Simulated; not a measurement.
# C3H5FO2 at 8 levels of theory: results, times and hardware

C3H5FO2 (SMILES OC1(O)CC1F) has 11 atoms, and is taken here as neutral and with spin multiplicity 1. A run at the CCSD(T)/def2-TZVPP level (256 basis functions) needed 5.2 min, on 4 threads of an Arm Neoverse V1. Every run below took under ten minutes.

Neighbour distances include: C–F 1.36 Å, C–O 1.38 Å, C–C 1.48 to 1.50 Å, O–H 0.96 Å. Single points, computed with an electronic-structure code. Each run used 4 threads of an Arm Neoverse V1.

| Method | Basis | Energy (hartree) | Correlation energy (hartree) | HOMO–LUMO gap (eV) | Dipole (D) | Wall time | Notes |
| --- | --- | --- | --- | --- | --- | --- | --- |
| PBE-D4 | def2-TZVPP (256 functions) | −367.33455 | – | 6.40 | 1.39 | 3.0 s | also forces |
| r²SCAN-D4 | def2-TZVPP (256 functions) | −367.54709 | – | 7.38 | 1.46 | 6.5 s | also forces |
| PBE0-D4 | def2-TZVPP (256 functions) | −367.34396 | – | 8.77 | – | 4.4 s |  |
| ωB97M-V | def2-TZVPP (256 functions) | −367.61269 | – | 12.54 | 1.50 | 14 s | also forces |
| ωB97X-V | def2-TZVPP (256 functions) | −367.61448 | – | 13.11 | – | 8.5 s |  |
| B2PLYP | def2-TZVPP (256 functions) | −367.47100 | – | – | – | 7.0 s | 6 frozen orbitals |
| MP2 | def2-QZVPP (492 functions) | −367.10934 | −1.30996 | – | – | 40 s | 6 frozen orbitals |
| CCSD(T) | def2-TZVPP (256 functions) | −367.06769 | −1.28466 | – | – | 5.2 min | 6 frozen orbitals |

On like hardware and at like settings, r²SCAN-D4/def2-TZVPP took about 2.2 times as long as PBE-D4/def2-TZVPP, and ωB97M-V/def2-TZVPP about 4.6 times. No ratio to PBE-D4/def2-TZVPP is drawn for the other higher levels, since the runs differ in settings.

The CCSD(T)/def2-TZVPP run was launched with `dft run in.yaml --threads 4 --pin off --events-out ev --progress --plain --max-ram 10444MiB`.

Times are wall-clock times, each measured once on a shared host, where other jobs can slow it. The program was a development build of December 2026, and later builds may differ in speed. Unless noted, its times include a search for a lower state from other starts. The results hold for the settings shown, and need not be converged.
